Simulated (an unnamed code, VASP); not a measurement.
# What r²SCAN cost for TaPbN3

The system is a crystal of composition TaPbN3. A relaxation of cell and atoms at the r²SCAN+rVV10 level (10 atoms, 6×6×6 k mesh) finished in 66 s in the unnamed code, on 4 threads of an Arm Neoverse V1.

Starting cell: 10 atoms, space group R-3, edges of 5.897 Å, angles of 55.3°, 12.93 Å³ per atom. Relaxation of cell and atoms, computed with the unnamed code. Settings: plane waves to 500 eV with PAW; a 6×6×6 k mesh; no spin polarisation. r²SCAN+rVV10 took 66 s on 4 threads of an Arm Neoverse V1. Result: relaxed volume 12.91 Å³/atom, gap 1.20 eV.

The cell is the same as at the start above. Single point with forces, stress and fields on a grid, run with VASP 6.6.1. Settings: plane waves to 600 eV with PAW (N, Pb_d, Ta_pv); a 4×4×4 k mesh; no spin polarisation; PBEsol, with 1 MPI rank on an Intel Xeon. Result: gap 0.95 eV, pressure 0.3 GPa, largest force 0.049 eV/Å.

The r²SCAN+rVV10 run was launched with `dft run input.yaml --threads 4 --pin off --max-ram 4608MiB --backend cpu --events-out ev --progress --plain --runs-dir out`.

Times are wall-clock times, each measured once on a shared host, where other jobs can slow it. The times of the unnamed code are those of a development build of December 2026. Gaps are read on the k mesh, which can miss the band edges. The results hold for the settings shown, and need not be converged.
